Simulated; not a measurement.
# Timings for C4H4O: PBE, MP2 and more

C4H4O has 9 atoms, and is taken here with a charge of +1 and with spin multiplicity 2. A run at the MP2/def2-QZVPP level (400 basis functions) needed 11 s, on 4 threads of an Intel Xeon 6975P-C (Granite Rapids).

Neighbour distances: C–O 1.13 Å, C–C 1.37 to 1.39 Å, C–H 1.08 to 1.09 Å. Single points, computed with an electronic-structure code. Settings: unrestricted. Hardware for each run: 4 threads of an Intel Xeon 6975P-C (Granite Rapids).

| Method | Basis | Energy (hartree) | Correlation energy (hartree) | Wall time | Notes |
| --- | --- | --- | --- | --- | --- |
| LDA | def2-TZVPP | −227.80758 | – | 0.69 s |  |
| PBE-D4 | def2-TZVPP | −229.51828 | – | 1.4 s |  |
| r²SCAN-D4 | def2-TZVPP | −229.66589 | – | 2.2 s |  |
| B3LYP-D4 | def2-TZVPP | −229.80445 | – | 1.8 s |  |
| PBE0-D4 | def2-SVP (90 functions) | −229.26515 | – | 0.64 s |  |
| ωB97M-V | def2-TZVPP | −229.70174 | – | 4.2 s |  |
| B2PLYP | def2-TZVPP | −229.60522 | – | 3.0 s | 5 frozen orbitals |
| MP2 | def2-QZVPP (400 functions) | −229.30701 | −0.85257 | 11 s | 5 frozen orbitals |
| CCSD(T) | def2-TZVPP | −229.31143 | −0.86686 | 70 s | 5 frozen orbitals |

No ratio to PBE-D4/def2-TZVPP is drawn for the higher levels, because of different settings or searches for a lower state.

The MP2/def2-QZVPP run was launched with `dft run input.yaml --threads 4 --pin off --max-ram 10240MiB --backend cpu --events-out ev --progress --plain --runs-dir out`.

Each time is the wall time of a single run on a host shared with other jobs, which makes it rough. The times of the program are those of a development build of December 2026. Unless noted, its times include a search for a lower state from other starts. The results hold for the settings shown, and need not be converged.
